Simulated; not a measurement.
# How long does CCSD(T) take for C2H4BO?

C2H4BO has 8 atoms, and is taken here with a charge of −1 and with spin multiplicity 1. A run at the CCSD(T)/def2-TZVPPD level (219 basis functions) needed 1.8 min, on 2 threads of an Arm Neoverse V1.

Neighbour distances include: C–O 1.22 Å, C–C 1.47 Å, B–C 1.60 Å, C–H 1.10 to 1.11 Å. Single points, run with an electronic-structure code. Settings: def2-TZVPPD (219 functions). Hardware for each run: 2 threads of an Arm Neoverse V1.
- PBE-D4: 3.6 s; energy −178.45569 hartree
- r²SCAN-D4: 5.5 s; energy −178.57055 hartree
- B3LYP-D4: 3.8 s; energy −178.69603 hartree
- PBE0-D4: 3.3 s; energy −178.46279 hartree, HOMO–LUMO gap 3.07 eV
- ωB97M-V: 13 s; energy −178.60171 hartree
- CCSD(T) (4 frozen orbitals): 1.8 min; energy −178.30416 hartree, correlation energy −0.73327 hartree

With matching settings and hardware, r²SCAN-D4 took about 1.5 times as long as PBE-D4, ωB97M-V about 3.5 times and CCSD(T) about 31 times. The highest filled level lies above zero in at least one run, where the extra charge is then held only by the finite basis.

The CCSD(T) run was launched with `dft run in.yaml --threads 2 --pin off --events-out ev --progress --plain --max-ram 4352MiB`.

Each time is the wall time of a single run on a shared host, where other jobs can slow it. The times of the program are those of a development build of December 2026. Unless noted, its times include a search for a lower state from other starts. Results belong to these settings; their convergence is not shown here.
